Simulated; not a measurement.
# CH4AlO: results and run times by method

CH4AlO (SMILES [CH3][AlH][O-]) has 7 atoms, and is taken here with a charge of −1 and with spin multiplicity 3, which need not be its ground state. A run at the PBE0/def2-TZVPD level (156 basis functions) needed 30 s, on 1 thread of an Arm Neoverse V2.

Neighbour distances: Al–O 1.66 Å, Al–C 2.01 Å, Al–H 1.64 Å, C–H 1.10 to 1.11 Å. Single point, run with an electronic-structure code. Settings: def2-TZVPD (156 functions); unrestricted. PBE0 took 30 s on 1 thread of an Arm Neoverse V2. Result: energy −357.90437 hartree.

Another geometry was used too. Neighbour distances: Al–O 1.59 Å, Al–C 2.08 Å, Al–H 1.61 Å, C–H 1.10 Å. Single point, run with an electronic-structure code. Settings: def2-SVPD (99 functions); unrestricted; no search from other starts. r²SCAN-D4 took 5.7 s on 1 thread of an Arm Neoverse V2. Result: energy −357.82786 hartree.

The PBE0/def2-TZVPD run was launched with `dft run input.yaml --threads 1 --pin off --max-ram 2610MiB --events-out events.jsonl --progress --plain --runs-dir runs`.

Times are wall-clock times, each measured once on a shared host, where other jobs can slow it. The program was a development build of December 2026, and later builds may differ in speed. Unless noted, its times include a search for a lower state from other starts. Results belong to these settings; their convergence is not shown here.
